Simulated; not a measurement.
C2H9OPSi at 8 levels of theory: results, times and hardware

C2H9OPSi (SMILES CC[SiH2]PO) has 14 atoms, and is taken here as neutral and with spin multiplicity 1. A run at the CCSD(T)/def2-TZVPP level (303 basis functions) took 11 min, on 4 threads of an Arm Neoverse V2.

Neighbour distances include: Si–P 2.26 Å, P–O 1.67 Å, Si–C 1.88 Å, C–C 1.52 Å. Single points, run with an electronic-structure code. Each one ran with 4 threads of an Arm Neoverse V2.

Method     Basis                       Energy (hartree)  Correlation energy (hartree)  HOMO–LUMO gap (eV)  Dipole (D)  Wall time  Notes
PBE-D4     def2-TZVPP (303 functions)  −787.30217        –                             4.20                0.90        2.9 s      also forces
r²SCAN-D4  def2-TZVPP (303 functions)  −787.66049        –                             4.72                0.90        5.5 s      also forces
B3LYP-D4   def2-TZVPP (303 functions)  −787.86744        –                             5.83                0.74        6.0 s      also forces
PBE0-D4    def2-TZVPP (303 functions)  −787.37686        –                             6.26                –           3.4 s
ωB97X-V    def2-TZVPP (303 functions)  −787.65404        –                             10.62               –           9.0 s
B2PLYP     def2-TZVPP (303 functions)  −787.42375        –                             –                   –           7.0 s      13 frozen orbitals
MP2        def2-QZVPP (581 functions)  −786.57942        −0.93983                      –                   –           29 s       13 frozen orbitals
CCSD(T)    def2-TZVPP (303 functions)  −786.58713        −0.97414                      –                   –           11 min     13 frozen orbitals

With matching settings and hardware, r²SCAN-D4/def2-TZVPP took about 1.9 times as long as PBE-D4/def2-TZVPP, and B3LYP-D4/def2-TZVPP about 2.1 times. No ratio to PBE-D4/def2-TZVPP is drawn for the other higher levels, since the runs differ in settings.

The CCSD(T)/def2-TZVPP run was launched with:
    dft run in.yaml --threads 4 --pin off --events-out ev --progress --plain --max-ram 10444MiB

Each time is the wall time of a single run on a shared host, where other jobs can slow it. The program was a development build of December 2026, and later builds may differ in speed. Unless noted, its times include a search for a lower state from other starts. Results belong to these settings; their convergence is not shown here.
